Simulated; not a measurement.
# What LDA and CCSD(T) cost for C2H6FNS

C2H6FNS (SMILES CC(N)(F)S) has 11 atoms, and is taken here as neutral and with spin multiplicity 1. A run at the CCSD(T)/def2-TZVPP level (250 basis functions) needed 1.9 min, on 4 threads of an AMD EPYC 7B13 (Zen 3). Every run below took under five minutes.

Neighbour distances include: C–S 1.83 Å, C–F 1.41 Å, C–N 1.41 Å, C–C 1.51 Å. Single points, computed with an electronic-structure code. Each one ran with 4 threads of an AMD EPYC 7B13 (Zen 3).

| Method | Basis | Energy (hartree) | Correlation energy (hartree) | HOMO–LUMO gap (eV) | Dipole (D) | Wall time | Notes |
| --- | --- | --- | --- | --- | --- | --- | --- |
| LDA | def2-TZVPP (250 functions) | −629.53710 | – | 5.16 | – | 1.1 s |  |
| BLYP-D4 | def2-TZVPP (250 functions) | −632.67280 | – | 5.16 | – | 1.6 s |  |
| B97M-V | def2-TZVPP (250 functions) | −632.58357 | – | 5.84 | – | 6.5 s |  |
| r²SCAN-D4 | def2-TZVPP (250 functions) | −632.58467 | – | 5.82 | 1.52 | 3.5 s | also forces |
| HSE06-D4 | def2-TZVPP (250 functions) | −632.32341 | – | 6.72 | – | 2.6 s |  |
| PBE0-D4 | def2-TZVPP (250 functions) | −632.34299 | – | 7.51 | – | 2.8 s |  |
| ωB97X-V | def2-TZVPP (250 functions) | −632.59742 | – | 12.04 | – | 5.5 s |  |
| PBE-QIDH | def2-TZVPP (250 functions) | −632.22066 | – | – | – | 4.3 s | 9 frozen orbitals |
| MP2 | def2-QZVPP (478 functions) | −631.84736 | −1.06566 | – | – | 17 s | 9 frozen orbitals |
| RPA@PBE | def2-TZVPP (250 functions) | −632.28646 | −1.58555 | – | – | 4.1 s | 9 frozen orbitals |
| CCSD(T) | def2-TZVPP (250 functions) | −631.82852 | −1.06867 | – | – | 1.9 min | 9 frozen orbitals |

At the same numerical settings on the same kind of machine, PBE-QIDH/def2-TZVPP took about 4.1 times as long as LDA/def2-TZVPP, RPA@PBE/def2-TZVPP about 3.9 times and CCSD(T)/def2-TZVPP about 110 times. No ratio to LDA/def2-TZVPP is drawn for r²SCAN-D4/def2-TZVPP or MP2/def2-QZVPP, since the runs differ in settings.

The CCSD(T)/def2-TZVPP run was launched with `dft run in.yaml --threads 4 --pin off --events-out ev --progress --plain --max-ram 10444MiB`.

Times are wall-clock times, each measured once on a shared host, where other jobs can slow it. The program was a development build of December 2026, and later builds may differ in speed. Unless noted, its times include a search for a lower state from other starts. Results belong to these settings; their convergence is not shown here.
